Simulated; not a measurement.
C3H10AlO at 2 levels of theory: results, times and hardware

C3H10AlO (SMILES [CH3][AlH][O+](C)C) has 15 atoms, and is taken here with a charge of +1 and with spin multiplicity 1. A run at the r²SCAN-D4/def2-SVP level (124 basis functions) took 2.6 s, on 2 threads of an Arm Neoverse V1. Every run below took under ten seconds.

Neighbour distances include: Al–O 1.85 Å, Al–C 1.96 Å, C–O 1.43 to 1.44 Å, Al–H 1.52 Å. Single points, run with an electronic-structure code. Each run used 2 threads of an Arm Neoverse V1.

Method     Basis                     Energy (hartree)  Wall time  Notes
r²SCAN-D4  def2-SVP (124 functions)  −437.38545        2.6 s      no search from other starts
HF         STO-3G (39 functions)     −430.83348        0.20 s

No cost ratio is given, since the runs differ in settings.

The r²SCAN-D4/def2-SVP run was launched with:
    dft run input.yaml --threads 2 --pin off --max-ram 4350MiB --events-out events.jsonl --progress --plain --runs-dir runs

Times are wall-clock times, each measured once on a shared host, where other jobs can slow it. The program was a development build of December 2026, and later builds may differ in speed. Unless noted, its times include a search for a lower state from other starts. The results hold for the settings shown, and need not be converged.
